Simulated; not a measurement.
# The cost of calculations on InSi2H4F

InSi2H4F (SMILES F[SiH2][SiH2][In]) has 8 atoms, and is taken here as neutral and with spin multiplicity 1. A run at the CCSD(T)/def2-SVP level (96 basis functions) took 18 s, on 1 thread of an Intel Xeon at 2.5 GHz (Skylake/Cascade Lake). Every run below took under a minute.

Neighbour distances: In–Si 2.88 Å, Si–Si 2.34 Å, Si–F 1.69 Å, Si–H 1.49 to 1.50 Å. Single points, computed with an electronic-structure code. Settings: core potential. Hardware for each run: 1 thread of an Intel Xeon at 2.5 GHz (Skylake/Cascade Lake).

| Method | Basis | Energy (hartree) | Correlation energy (hartree) | HOMO–LUMO gap (eV) | Dipole (D) | Wall time | Notes |
| --- | --- | --- | --- | --- | --- | --- | --- |
| PBE0 | def2-TZVPD (218 functions) | −871.15218 | – | 3.42 | 1.77 | 24 s | also forces |
| MP2 | def2-TZVPP (221 functions) | −869.73781 | −0.76747 | – | – | 19 s | 15 frozen orbitals |
| CCSD(T) | def2-SVP (96 functions) | −869.14672 | −0.51378 | – | – | 18 s | 15 frozen orbitals |

No ratio to PBE0/def2-TZVPD is drawn for MP2/def2-TZVPP or CCSD(T)/def2-SVP, since the runs differ in settings.

Another geometry was used too. Neighbour distances: In–Si 2.76 Å, Si–Si 2.33 Å, Si–F 1.62 Å, Si–H 1.48 to 1.49 Å. Single point, run with an electronic-structure code. Settings: def2-SVP (96 functions); no search from other starts; core potential. r²SCAN-D4 took 5.4 s on 1 thread of an Intel Xeon at 2.5 GHz (Skylake/Cascade Lake). Result: energy −871.11831 hartree, HOMO–LUMO gap 2.31 eV.

The CCSD(T)/def2-SVP run was launched with `dft run input.yaml --threads 1 --pin off --max-ram 2610MiB --events-out events.jsonl --progress --plain --runs-dir runs`.

Times are wall-clock times, each measured once on a shared host, where other jobs can slow it. The program was a development build of December 2026, and later builds may differ in speed. Unless noted, its times include a search for a lower state from other starts. The results hold for the settings shown, and need not be converged.
